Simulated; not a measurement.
# How long does r²SCAN take for AlSi2H5F2?

AlSi2H5F2 has 10 atoms, and is taken here as neutral and with spin multiplicity 1. A run at the r²SCAN-D4/def2-SVP level (107 basis functions) finished in 1.5 s, on 1 thread of an AMD EPYC 9R45 (Zen 5).

Neighbour distances: Al–Si 2.52 Å, Al–F 1.67 to 1.76 Å, Si–H 1.49 Å, Al–H 1.55 Å. Single points, run with an electronic-structure code. Each run used 1 thread of an AMD EPYC 9R45 (Zen 5).

| Method | Basis | Energy (hartree) | HOMO–LUMO gap (eV) | Wall time | Notes |
| --- | --- | --- | --- | --- | --- |
| r²SCAN-D4 | def2-SVP (107 functions) | −1023.51705 | 1.89 | 1.5 s | no search from other starts |
| HF | STO-3G (42 functions) | −1009.11396 | – | 0.16 s |  |

No ratio is drawn from the two times, since the runs differ in settings.

The r²SCAN-D4/def2-SVP run was launched with `dft run input.yaml --threads 1 --pin off --max-ram 2610MiB --events-out events.jsonl --progress --plain --runs-dir runs`.

Each time is the wall time of a single run on a shared host, where other jobs can slow it. The times of the program are those of a development build of December 2026. Unless noted, its times include a search for a lower state from other starts. Results belong to these settings; their convergence is not shown here.
